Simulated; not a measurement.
Timings for Cu5Al2: PBE, RPA@PBE and more

Cu5Al2 has 7 atoms, and is taken here with a charge of −1 and with spin multiplicity 1. A run at the RPA@PBE/def2-TZVPD level (326 basis functions) needed 30 s, on 4 threads of an Arm Neoverse V1, building on an earlier run. Every run below took under a minute.

Neighbour distances: Cu–Cu 2.35 to 2.53 Å, Cu–Al 2.38 to 2.67 Å, Al–Al 2.89 Å. Single points, computed with an electronic-structure code. Settings: def2-TZVPD (326 functions); no search from other starts; started from an earlier run. Each run used 4 threads of an Arm Neoverse V1.

Method      Energy (hartree)  Correlation energy (hartree)  HOMO–LUMO gap (eV)  Wall time  Notes
PBE-D4      −8686.29429       –                             0.65                14 s       also forces
r²SCAN-D4   −8687.61808       –                             0.75                29 s
HF          −8678.49817       –                             4.62                22 s
PBE0-D4     −8686.25441       –                             1.77                29 s
r²SCANh-D4  −8687.48315       –                             1.19                39 s
B2PLYP      −8685.94865       –                             –                   42 s       55 frozen orbitals
RPA@PBE     −8681.33037       −3.13446                      –                   30 s       55 frozen orbitals

No ratio to PBE-D4 is drawn for the higher levels, since the runs differ in settings.

The RPA@PBE run was launched with:
    dft run in.yaml --threads 4 --pin off --events-out ev --progress --plain --max-ram 4787MiB

Times are wall-clock times, each measured once on a shared host, where other jobs can slow it. The times of the program are those of a development build of December 2026. The results hold for the settings shown, and need not be converged.
